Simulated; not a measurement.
# C4H6BNO: results and run times by method

C4H6BNO (SMILES Bc1coc(N)c1) has 13 atoms, and is taken here as neutral and with spin multiplicity 1. A run at the CCSD(T)/def2-SVP level (128 basis functions) needed 25 s, on 2 threads of an Intel Xeon at 2.7 GHz. Every run below took under a minute.

Neighbour distances include: C–O 1.36 to 1.38 Å, C–N 1.38 Å, C–C 1.38 to 1.46 Å, B–C 1.53 Å. Single points, computed with an electronic-structure code. Hardware for each run: 2 threads of an Intel Xeon at 2.7 GHz.

| Method | Basis | Energy (hartree) | Correlation energy (hartree) | Wall time | Notes |
| --- | --- | --- | --- | --- | --- |
| MP2 | def2-TZVPP (301 functions) | −310.20906 | −1.17041 | 15 s | 7 frozen orbitals |
| CCSD(T) | def2-SVP (128 functions) | −309.72122 | −1.03345 | 25 s | 7 frozen orbitals |

No cost ratio is given, since the runs differ in settings.

Another geometry was used too. Neighbour distances include: C–O 1.35 to 1.36 Å, C–N 1.38 Å, C–C 1.36 to 1.44 Å, B–C 1.53 Å. Single point, run with an electronic-structure code. Settings: def2-SVP (128 functions); no search from other starts. r²SCAN-D4 took 2.3 s on 2 threads of an Intel Xeon at 2.7 GHz. Result: energy −310.41700 hartree, HOMO–LUMO gap 2.80 eV.

The CCSD(T)/def2-SVP run was launched with `dft run input.yaml --threads 2 --pin off --max-ram 5220MiB --events-out events.jsonl --progress --plain --runs-dir runs`.

Times are wall-clock times, each measured once on a shared host, where other jobs can slow it. The times of the program are those of a development build of December 2026. Unless noted, its times include a search for a lower state from other starts. Results belong to these settings; their convergence is not shown here.
